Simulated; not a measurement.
Ca13Mg3O16 at 2 levels of theory: results, times and hardware

The system is a periodic cell of composition Ca13Mg3O16. A run at the HSE06 level (64 atoms, 1×1×1 k mesh) took 7.1 min, on 7 threads of an Arm Neoverse V2. Every run below took under ten minutes.

Cell: 64 atoms, space group P1, edges of 9.342 Å, angles of 90°, 12.74 Å³ per atom. Single point with forces, populations and analysis of states, computed with an electronic-structure code. Settings: plane waves to 420 eV with PAW; a 1×1×1 k mesh; no spin polarisation. HSE06 took 7.1 min on 7 threads of an Arm Neoverse V2. Result: gap 5.56 eV, largest force 0.129 eV/Å.

Starting cell: 64 atoms, space group P1, edges of 9.325 Å, angles of 90°, 12.67 Å³ per atom. Relaxation of the atoms and part of the cell, run with an electronic-structure code. Further output: populations. Settings: plane waves to 420 eV with PAW; a 1×1×1 shifted k mesh; no spin polarisation. PBEsol took 58 s on 7 threads of an Arm Neoverse V2. Result: relaxed volume 12.74 Å³/atom, gap 5.67 eV.

The HSE06 run was launched with:
    dft run in.yaml --threads 7 --pin off --max-ram 13300MiB --runs-dir r --events-out ev --progress --plain

Each time is the wall time of a single run on a host shared with other jobs, which makes it rough. The program was a development build of December 2026, and later builds may differ in speed. Gaps are read on the k mesh, which can miss the band edges. The results hold for the settings shown, and need not be converged.
